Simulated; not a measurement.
# How long does r²SCAN take for CH2NaPSn?

CH2NaPSn has 6 atoms, and is taken here as neutral and with spin multiplicity 1. A run at the r²SCAN-D4/def2-SVP level (83 basis functions) took 1.5 s, on 2 threads of an Arm Neoverse V2. Every run below took under ten seconds.

Neighbour distances include: Na–Sn 2.94 Å, Sn–C 2.21 Å, C–P 1.57 Å, Na–C 2.83 Å. Single points, computed with an electronic-structure code. Hardware for each run: 2 threads of an Arm Neoverse V2.

| Method | Basis | Energy (hartree) | Wall time | Notes |
| --- | --- | --- | --- | --- |
| r²SCAN-D4 | def2-SVP (83 functions) | −757.00005 | 1.5 s | no search from other starts; core potential |
| HF | STO-3G (52 functions) | −6498.47980 | 0.38 s |  |

No ratio is drawn from the two times, since the runs differ in settings.

The r²SCAN-D4/def2-SVP run was launched with `dft run input.yaml --threads 2 --pin off --max-ram 4350MiB --events-out events.jsonl --progress --plain --runs-dir runs`.

Times are wall-clock times, each measured once on a shared host, where other jobs can slow it. The program was a development build of December 2026, and later builds may differ in speed. Unless noted, its times include a search for a lower state from other starts. The results hold for the settings shown, and need not be converged.
